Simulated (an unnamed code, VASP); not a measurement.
# Timings for Cr: LDA, HSE06 and more

The system is a crystal of composition Cr. A run at the HSE06 level (1 atom, 7×7×7 k mesh) finished in 33 min in VASP, with 1 MPI rank on an Intel Xeon.

Cell: 1 atom, space group Im-3m, edges of 2.571 Å, angles of 109.5°, 13.08 Å³ per atom. Single points with populations, computed with VASP 6.6.1. Settings: spin-polarised.

| Method | Basis | k mesh | Gap (eV) | Pressure (GPa) | Net moment (μB) | Wall time | Hardware | Notes |
| --- | --- | --- | --- | --- | --- | --- | --- | --- |
| LDA | PAW (Cr_pv), 520 eV | 12×12×12 | none | −38.1 | 0.00 | 46 s | 1 MPI rank, Intel Xeon Platinum 8259CL (Cascade Lake) |  |
| PBEsol | PAW (Cr_pv), 520 eV | 12×12×12 | none | −32.7 | 0.00 | 20 s | 1 MPI rank, Intel Xeon Platinum 8259CL (Cascade Lake) |  |
| r²SCAN-D4 | PAW (Cr_pv), 520 eV | 12×12×12 | none | −30.8 | 0.00 | 2.8 min | 1 MPI rank, Intel Xeon Platinum 8259CL (Cascade Lake) |  |
| HF | PAW (Cr_pv), 400 eV | 6×6×6 | none | −26.0 | 0.00 | 13 min | 1 MPI rank, Intel Xeon |  |
| HSE06 | PAW (Cr_pv), 400 eV | 7×7×7 | none | −35.1 | 0.02 | 33 min | 1 MPI rank, Intel Xeon | also fields on a grid |
| PBE0 | PAW (Cr_pv), 400 eV | 8×8×8 | none | −36.1 | 0.00 | 41 min | 1 MPI rank, Intel Xeon | also fields on a grid |

No ratio to LDA is drawn for r²SCAN-D4, HSE06 or PBE0, because of different hardware or settings or possibly different states. The times of r²SCAN-D4, HF, HSE06 and PBE0 include a first step with PBE, which took 38 s, 4.9 s, 6.1 s and 6.2 s.

The starting cell is the same as above. Relaxations of cell and atoms, computed with the unnamed code. Further output: fields on a grid. Settings: plane waves to 420 eV with PAW; spin-polarised. Hardware for each run: 2 threads of an Intel Xeon at 2.7 GHz.

| Method | k mesh | Relaxed volume (Å³/atom) | Gap (eV) |
| --- | --- | --- | --- |
| RPBE | 12×12×12 | 11.78 | none |
| PBEsol0 | 6×6×6 | 10.75 | none |

Starting cell: 1 atom, space group Im-3m, edges of 2.498 Å, angles of 109.5°, 11.99 Å³ per atom. Relaxations of cell and atoms, run with VASP 6.6.1. Settings: plane waves to 600 eV with PAW (Cr_pv); a 15×15×15 k mesh; no spin polarisation.

| Method | Relaxed volume (Å³/atom) | Gap (eV) | Wall time | Hardware |
| --- | --- | --- | --- | --- |
| RPBE | 11.78 | none | 22 s | 1 MPI rank, Intel Xeon 6975P-C (Granite Rapids) |
| r²SCAN | 11.35 | none | 3.2 min | 1 MPI rank, Intel Xeon Platinum 8488C (Sapphire Rapids) |

No cost ratio is given, since the runs differ in hardware. The cell relaxes to 11.35 Å³ per atom with r²SCAN, against 11.78 with RPBE. The time of r²SCAN includes a first step with PBE, which took 7.3 s. A busy host probably lengthened the run of RPBE.

Each step of the HSE06 run was launched with `mpirun -np 1 vasp_std > vasp.out`.

Each time is the wall time of a single run on a host shared with other jobs, which makes it rough. The unnamed code was a development build of December 2026. The 6×6×6 mesh is coarse, and a denser one would cost more. Some runs may not have reached the lowest state. The results hold for the settings shown, and need not be converged.
